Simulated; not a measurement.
# How long does CCSD(T) take for SnSiH4OF?

SnSiH4OF has 8 atoms, and is taken here with a charge of −1 and with spin multiplicity 1. A run at the CCSD(T)/def2-SVP level (92 basis functions) needed 14 s, on 1 thread of an Arm Neoverse V1. Every run below took under a minute.

Neighbour distances include: Sn–F 2.03 Å, Sn–O 2.12 Å, Si–O 1.63 Å, Sn–H 1.85 Å. Single points, run with an electronic-structure code. Settings: def2-SVP (92 functions); core potential. Hardware for each run: 1 thread of an Arm Neoverse V1.

| Method | Energy (hartree) | Correlation energy (hartree) | Wall time | Notes |
| --- | --- | --- | --- | --- |
| PBE | −680.82730 | – | 2.1 s |  |
| SVWN5 | −678.47375 | – | 1.2 s |  |
| r²SCAN | −681.13987 | – | 4.8 s |  |
| HF | −678.79527 | – | 1.2 s |  |
| B3LYP | −681.26362 | – | 3.6 s |  |
| CAM-B3LYP | −681.10626 | – | 3.9 s |  |
| ωB97M-V | −681.03570 | – | 16 s |  |
| B2PLYP | −680.61942 | – | 5.1 s | 11 frozen orbitals |
| MP2 | −679.38195 | −0.58667 | 1.7 s | 11 frozen orbitals |
| RPA@PBE | −679.69130 | −0.95764 | 4.8 s | 11 frozen orbitals |
| CCSD(T) | −679.43308 | −0.63781 | 14 s | 11 frozen orbitals |

On like hardware and at like settings, B2PLYP took about 2.4 times as long as PBE, MP2 about 0.80 times and RPA@PBE about 2.3 times. A ratio under one can come from fewer iterations or a quieter host. No ratio to PBE is drawn for CCSD(T), since the runs differ in settings. MP2 gives 92 % of the correlation energy of CCSD(T).

The CCSD(T) run was launched with `dft run in.yaml --threads 1 --pin off --max-ram 3480MiB --events-out events.jsonl --progress --plain --runs-dir runs`.

Each time is the wall time of a single run on a host shared with other jobs, which makes it rough. The program was a development build of December 2026, and later builds may differ in speed. Unless noted, its times include a search for a lower state from other starts. The results hold for the settings shown, and need not be converged.
